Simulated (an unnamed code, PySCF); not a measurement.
# C2H7FSSi: results and run times by method

C2H7FSSi (SMILES CSC[SiH2]F) has 12 atoms, and is taken here as neutral and with spin multiplicity 1. A run at the CCSD(T)/def2-SVP level (113 basis functions) took 11 s in the unnamed code, on 2 threads of an Intel Xeon at 2.7 GHz.

Neighbour distances include: Si–F 1.64 Å, C–S 1.82 to 1.84 Å, Si–C 1.88 Å, Si–H 1.49 Å. Single points, computed with the unnamed code. Each one ran with 2 threads of an Intel Xeon at 2.7 GHz.

| Method | Basis | Energy (hartree) | Correlation energy (hartree) | Wall time | Notes |
| --- | --- | --- | --- | --- | --- |
| MP2 | def2-TZVPP (275 functions) | −866.78098 | −0.90359 | 7.8 s | 13 frozen orbitals |
| CCSD(T) | def2-SVP (113 functions) | −866.19438 | −0.78229 | 11 s | 13 frozen orbitals |

No ratio is drawn from the two times, since the runs differ in settings.

Another geometry was used too. Neighbour distances include: Si–F 1.61 Å, C–S 1.82 to 1.83 Å, Si–C 1.90 Å, Si–H 1.45 to 1.46 Å. NMR calculation, computed with PySCF 2.14.0 (with in-house routines). Settings: pcSseg-1 (134 functions); density fitting; continuum solvent, benzene. B97-2 result: mean C shielding 160.0 ppm, mean H shielding 28.86 ppm, HOMO–LUMO gap 6.68 eV.

Another geometry was used too. Neighbour distances include: Si–F 1.61 Å, C–S 1.81 to 1.83 Å, Si–C 1.90 Å, Si–H 1.45 to 1.46 Å. Single point, computed with the unnamed code. Settings: def2-SVP (113 functions); no search from other starts. r²SCAN-D4 took 1.7 s on 2 threads of an Intel Xeon at 2.7 GHz. Result: energy −867.50143 hartree.

The CCSD(T)/def2-SVP run was launched with `dft run input.yaml --threads 2 --pin off --max-ram 4350MiB --events-out events.jsonl --progress --plain --runs-dir runs`.

Times are wall-clock times, each measured once on a host shared with other jobs, which makes it rough. The times of the unnamed code are those of a development build of December 2026. Unless noted, its times include a search for a lower state from other starts. Results belong to these settings; their convergence is not shown here.
